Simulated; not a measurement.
# Timings for GeICl2F: LDA, CCSD(T) and more

GeICl2F (SMILES [F][Ge]([Cl])([Cl])[I]) has 5 atoms, and is taken here as neutral and with spin multiplicity 1. A run at the CCSD(T)/def2-TZVPP level (213 basis functions) needed 3.0 s, on one NVIDIA H100 GPU and 2 threads of an AMD EPYC 7R13 (Zen 3). Every run below took under ten seconds.

Neighbour distances: Ge–I 2.47 Å, Ge–Cl 2.12 Å, Ge–F 1.72 Å. Single points, run with an electronic-structure code. Settings: core potential.

| Method | Basis | Energy (hartree) | Correlation energy (hartree) | HOMO–LUMO gap (eV) | Dipole (D) | Wall time | Hardware | Notes |
| --- | --- | --- | --- | --- | --- | --- | --- | --- |
| LDA | def2-TZVPP (213 functions) | −3388.03558 | – | 3.79 | – | 1.6 s | 2 threads, AMD EPYC 7R13 (Zen 3) |  |
| BLYP-D4 | def2-TZVPP (213 functions) | −3395.20336 | – | 3.79 | – | 2.6 s | 2 threads, AMD EPYC 7R13 (Zen 3) |  |
| B97M-V | def2-TZVPP (213 functions) | −3394.52303 | – | 4.58 | – | 9.5 s | 2 threads, AMD EPYC 7R13 (Zen 3) |  |
| r²SCAN-D4 | def2-TZVPP (213 functions) | −3395.21283 | – | 4.43 | 1.53 | 6.5 s | 2 threads, AMD EPYC 7R13 (Zen 3) | also forces |
| HSE06-D4 | def2-TZVPP (213 functions) | −3394.54399 | – | 5.24 | – | 6.0 s | 2 threads, AMD EPYC 7R13 (Zen 3) |  |
| LC-ωPBE | def2-TZVPP (213 functions) | −3394.65260 | – | 10.82 | – | 3.8 s | 2 threads, AMD EPYC 7R13 (Zen 3) |  |
| PBE0-D4 | def2-TZVPP (213 functions) | −3394.56391 | – | 6.00 | – | 6.0 s | 2 threads, AMD EPYC 7R13 (Zen 3) |  |
| PBE-QIDH | def2-TZVPP (213 functions) | −3393.90279 | – | – | – | 9.0 s | 2 threads, AMD EPYC 7R13 (Zen 3) | 24 frozen orbitals |
| MP2 | def2-QZVPP (368 functions) | −3392.64470 | −1.85734 | – | – | 3.3 s | 1 × NVIDIA H100 + 2 threads, AMD EPYC 7R13 (Zen 3) | 24 frozen orbitals |
| RPA@PBE | def2-TZVPP (213 functions) | −3392.57272 | −1.93827 | – | – | 9.0 s | 2 threads, AMD EPYC 7R13 (Zen 3) | 24 frozen orbitals |
| CCSD(T) | def2-TZVPP (213 functions) | −3392.11154 | −1.39752 | – | – | 3.0 s | 1 × NVIDIA H100 + 2 threads, AMD EPYC 7R13 (Zen 3) | 24 frozen orbitals |

With matching settings and hardware, B97M-V/def2-TZVPP took about 5.9 times as long as LDA/def2-TZVPP, PBE0-D4/def2-TZVPP about 3.7 times and PBE-QIDH/def2-TZVPP about 5.6 times. No ratio to LDA/def2-TZVPP is drawn for some of the others, because of different hardware or settings or possibly different loads on the hosts.

The CCSD(T)/def2-TZVPP run was launched with `dft run in.yaml --threads 2 --pin off --events-out ev --progress --plain --max-ram 22528MiB --backend cuda --devices 0, --max-vram 18GiB`.

Times are wall-clock times, each measured once on a shared host, where other jobs can slow it. Other jobs may have used the GPU too. The times of the program are those of a development build of December 2026. Unless noted, its times include a search for a lower state from other starts. The results hold for the settings shown, and need not be converged.
